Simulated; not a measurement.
What LDA and CCSD(T) cost for CH5NO2Si

CH5NO2Si (SMILES N[Si]1(O)CO1) has 10 atoms, and is taken here as neutral and with spin multiplicity 1. A run at the CCSD(T)/def2-TZVPP level (236 basis functions) took 77 s, on 4 threads of an Intel Xeon Platinum 8375C (Ice Lake). Every run below took under five minutes.

Neighbour distances include: Si–O 1.63 Å, Si–N 1.68 Å, Si–C 1.80 Å, C–O 1.52 Å. Single points, run with an electronic-structure code. Hardware for each run: 4 threads of an Intel Xeon Platinum 8375C (Ice Lake).

Method        Basis                       Energy (hartree)  Correlation energy (hartree)  HOMO–LUMO gap (eV)  Dipole (D)  Wall time  Notes
LDA           def2-TZVPP (236 functions)  −532.95915        –                             5.26                –           1.0 s
BLYP-D4       def2-TZVPP (236 functions)  −535.95880        –                             5.13                –           2.0 s
B97M-V        def2-TZVPP (236 functions)  −535.87882        –                             5.85                –           5.0 s
r²SCAN-D4     def2-TZVPP (236 functions)  −535.85737        –                             6.14                1.93        3.6 s      also forces
CAM-B3LYP-D4  def2-TZVPP (236 functions)  −535.92861        –                             9.77                –           2.5 s
HSE06-D4      def2-TZVPP (236 functions)  −535.59952        –                             6.76                –           2.1 s
PBE0-D4       def2-TZVPP (236 functions)  −535.61807        –                             7.53                –           2.2 s
B2PLYP        def2-TZVPP (236 functions)  −535.71435        –                             –                   –           4.6 s      9 frozen orbitals
MP2           def2-QZVPP (448 functions)  −535.15103        −1.04306                      –                   –           17 s       9 frozen orbitals
RPA@PBE       def2-TZVPP (236 functions)  −535.54433        −1.51702                      –                   –           3.4 s      9 frozen orbitals
CCSD(T)       def2-TZVPP (236 functions)  −535.11557        −1.02931                      –                   –           77 s       9 frozen orbitals

With matching settings and hardware, B2PLYP/def2-TZVPP took about 4.6 times as long as LDA/def2-TZVPP, RPA@PBE/def2-TZVPP about 3.4 times and CCSD(T)/def2-TZVPP about 77 times. No ratio to LDA/def2-TZVPP is drawn for r²SCAN-D4/def2-TZVPP or MP2/def2-QZVPP, since the runs differ in settings.

Neighbour distances at the start include: Si–O 1.67 to 1.68 Å, Si–N 1.71 Å, Si–C 1.82 Å, C–O 1.53 Å. Geometry optimisations, computed with an electronic-structure code.

Method     Basis                      Energy (hartree)  Dipole (D)  Wall time  Hardware
r²SCAN-D4  def2-SVP (99 functions)    −535.43224        2.14        79 s       1 thread, Intel Xeon Platinum 8581C (Emerald Rapids)
PBE0-D4    def2-TZVP (191 functions)  −535.61395        1.96        56 s       4 threads, Intel Xeon Platinum 8375C (Ice Lake)

No cost ratio is given, since the runs differ in hardware and settings.

The CCSD(T)/def2-TZVPP run was launched with:
    dft run in.yaml --threads 4 --pin off --events-out ev --progress --plain --max-ram 10444MiB

Times are wall-clock times, each measured once on a host shared with other jobs, which makes it rough. The times of the program are those of a development build of December 2026. Unless noted, its times include a search for a lower state from other starts. Results belong to these settings; their convergence is not shown here.
